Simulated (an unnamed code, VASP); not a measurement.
# The cost of calculations on Ga12N12

The system is a slab of composition Ga12N12. A run at the HSE06 level (24 atoms, 4×3×1 k mesh) finished in 13 s in the unnamed code, on one NVIDIA GB200 GPU and 8 threads of an Arm Neoverse V2.

Cell: 24 atoms, edges of 3.181, 4.498 and 30.494 Å, angles of 90°. Single points with forces, populations and analysis of states, computed with the unnamed code. Settings: a 4×3×1 k mesh; no spin polarisation. Each run used one NVIDIA GB200 GPU and 8 threads of an Arm Neoverse V2.
- r²SCAN (plane waves to 500 eV with PAW): 2.3 s; gap 1.97 eV, largest force 0.142 eV/Å
- HSE06 (plane waves to 420 eV with PAW): 13 s; gap 2.82 eV, largest force 0.214 eV/Å

No cost ratio is given, since the runs differ in settings.

The cell is the same as above. Single points with forces and stress, run with VASP 6.6.1. Settings: no spin polarisation. Hardware for each run: 1 MPI rank on an AMD EPYC (Zen 5).
- PBEsol (plane waves to 520 eV with PAW (Ga_d, N); 6×4×1 mesh): gap 1.56 eV, largest force 0.040 eV/Å
- r²SCAN (plane waves to 580 eV with PAW (Ga_d, N); 4×3×1 mesh): gap 1.96 eV, largest force 0.138 eV/Å

Another structure of this composition, at the start: 24 atoms, edges of 5.170, 5.504 and 21.944 Å, angles of 90°. Relaxation of the atoms, computed with the unnamed code. Settings: plane waves to 500 eV with PAW (an earlier set); a 4×4×1 k mesh; no spin polarisation. r²SCAN+rVV10 took 4.2 min on 4 threads of an Intel Xeon Platinum 8488C (Sapphire Rapids). Result: gap 2.16 eV.

The HSE06 run was launched with `dft run in.yaml --threads 8 --pin off --max-ram 118750MiB --runs-dir r --events-out ev --progress --plain --backend cuda --devices 0, --max-vram 170GiB`.

Times are wall-clock times, each measured once on a host shared with other jobs, which makes it rough. Other jobs may have used the GPU too. The unnamed code was a development build of December 2026, and later builds may differ in speed. Gaps lie between the cell's highest filled and lowest empty level on the k mesh. Results belong to these settings; their convergence is not shown here.
